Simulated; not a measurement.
# What PBE and r²SCAN cost for Pb3SbN3

The system is a crystal of composition Pb3SbN3. A run at the r²SCAN level (7 atoms, 8×4×4 k mesh) took 47 s, on 1 thread of an Intel Xeon Platinum 8488C (Sapphire Rapids). Every run below took under five minutes.

Starting cell: 7 atoms, space group Pmm2, edges of 3.683, 7.738 and 7.130 Å, angles of 90°, 29.03 Å³ per atom. Relaxation of cell and atoms, run with an electronic-structure code. Settings: plane waves to 420 eV with PAW; a 6×2×4 k mesh; no spin polarisation. PBE took 77 s on 1 thread of an Intel Xeon Platinum 8488C (Sapphire Rapids). Result: relaxed volume 29.11 Å³/atom, no gap.

Another cell: 7 atoms, space group Pmm2, edges of 3.597, 7.588 and 7.479 Å, angles of 90°, 29.16 Å³ per atom. Single point with forces and stress, computed with an electronic-structure code. Settings: plane waves to 500 eV with PAW; an 8×4×4 k mesh; no spin polarisation. r²SCAN took 47 s on 1 thread of an Intel Xeon Platinum 8488C (Sapphire Rapids). Result: no gap, pressure −1.7 GPa, largest force 1.237 eV/Å.

The forces show that the atoms are well away from equilibrium.

The r²SCAN run was launched with `dft run input.yaml --threads 1 --pin off --max-ram 2560MiB --backend cpu --events-out ev --progress --plain --runs-dir out`.

Times are wall-clock times, each measured once on a shared host, where other jobs can slow it. The program was a development build of December 2026, and later builds may differ in speed. The results hold for the settings shown, and need not be converged.
